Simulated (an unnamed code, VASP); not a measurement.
# The cost of calculations on CrRh2Sn

The system is a crystal of composition CrRh2Sn. A run at the r²SCAN level (4 atoms, 9×9×9 k mesh) took 27 s in the unnamed code, on 2 threads of an Intel Xeon Platinum 8488C (Sapphire Rapids).

Cell: 4 atoms, space group I4/mmm, edges of 4.667 Å, angles of 127.8°, 127.8° and 77°, 15.41 Å³ per atom. Single point with forces and stress, computed with the unnamed code. Settings: plane waves to 500 eV with PAW; a 9×9×9 k mesh; spin-polarised; total moment held. r²SCAN took 27 s on 2 threads of an Intel Xeon Platinum 8488C (Sapphire Rapids). Result: no gap, pressure −5.4 GPa, net moment 2.09 μB.

The cell is the same as above. Single point with forces, stress, populations and fields on a grid, run with VASP 6.6.1. Settings: plane waves to 500 eV with PAW (Cr_pv, Rh_pv, Sn_d); a 6×6×6 k mesh; spin-polarised; PBE, with 1 MPI rank on an Intel Xeon Platinum 8375C (Ice Lake). Result: no gap, pressure −0.8 GPa, net moment 2.69 μB.

The r²SCAN run was launched with `dft run input.yaml --threads 2 --pin off --max-ram 6144MiB --backend cpu --events-out ev --progress --plain --runs-dir out`.

Times are wall-clock times, each measured once on a shared host, where other jobs can slow it. The times of the unnamed code are those of a development build of December 2026. Results belong to these settings; their convergence is not shown here.
